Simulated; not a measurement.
# Timings for RuH2: PBE, CCSDTQ and more

RuH2 has 3 atoms, and is taken here as neutral and with spin multiplicity 7, which need not be its ground state. A run at the CCSDTQ/def2-SVP level (41 basis functions) took 54 s, on one NVIDIA H100 GPU and 2 threads of an AMD EPYC 7R13 (Zen 3). Every run below took under a minute.

Neighbour distances: Ru–H 1.69 Å. Single points, run with an electronic-structure code. Settings: core potential.

| Method | Basis | Energy (hartree) | Correlation energy (hartree) | Wall time | Hardware | Notes |
| --- | --- | --- | --- | --- | --- | --- |
| BLYP | def2-TZVPP (84 functions) | −95.80939 | – | 14 s | 1 thread, AMD EPYC 7R13 (Zen 3) | unrestricted |
| PBE | def2-TZVPP (84 functions) | −95.86393 | – | 8.5 s | 1 thread, AMD EPYC 7R13 (Zen 3) | unrestricted |
| r²SCAN | def2-TZVPP (84 functions) | −95.90386 | – | 6.0 s | 1 thread, AMD EPYC 7R13 (Zen 3) | unrestricted |
| HF | def2-TZVPP (84 functions) | −95.13779 | – | 1.2 s | 1 thread, AMD EPYC 7R13 (Zen 3) | unrestricted |
| B3LYP | def2-TZVPP (84 functions) | −95.88219 | – | 3.6 s | 1 thread, AMD EPYC 7R13 (Zen 3) | unrestricted |
| PBE0 | def2-TZVPP (84 functions) | −95.84005 | – | 1.9 s | 1 thread, AMD EPYC 7R13 (Zen 3) | unrestricted |
| ωB97M-V | def2-TZVPP (84 functions) | −95.74374 | – | 23 s | 1 thread, AMD EPYC 7R13 (Zen 3) | unrestricted |
| B2PLYP | def2-TZVPP (84 functions) | −95.65391 | – | 3.6 s | 1 thread, AMD EPYC 7R13 (Zen 3) | 4 frozen orbitals; unrestricted |
| RPA@PBE | def2-TZVPP (84 functions) | −95.48916 | −0.37479 | 14 s | 1 thread, AMD EPYC 7R13 (Zen 3) | 4 frozen orbitals; unrestricted |
| CCSD(T) | def2-TZVPP (84 functions) | −95.36263 | −0.22483 | 19 s | 1 thread, AMD EPYC 7R13 (Zen 3) | 4 frozen orbitals; unrestricted |
| CCSDT(Q) | def2-TZVPP (84 functions) | −95.36372 | −0.22592 | 20 s | 1 × NVIDIA H100 + 2 threads, AMD EPYC 7R13 (Zen 3) | 4 frozen orbitals; unrestricted |
| CCSDTQ | def2-SVP (41 functions) | −95.27443 | −0.17048 | 54 s | 1 × NVIDIA H100 + 2 threads, AMD EPYC 7R13 (Zen 3) | 4 frozen orbitals; restricted open-shell |

No ratio to PBE/def2-TZVPP is drawn for the higher levels, because of different hardware or settings or searches for a lower state. CCSDT(Q)/def2-TZVPP lies 1.09 millihartree below CCSD(T)/def2-TZVPP. The T1 diagnostic reaches 0.047, so coupled cluster is less dependable here than usual.

The CCSDTQ/def2-SVP run was launched with `dft run in.yaml --threads 2 --pin off --events-out ev --progress --plain --max-ram 24576MiB --backend cuda --devices 0, --max-vram 18GiB`.

Times are wall-clock times, each measured once on a host shared with other jobs, which makes it rough. Other jobs may have used the GPU too. The program was a development build of December 2026, and later builds may differ in speed. Unless noted, its times include a search for a lower state from other starts. The results hold for the settings shown, and need not be converged.
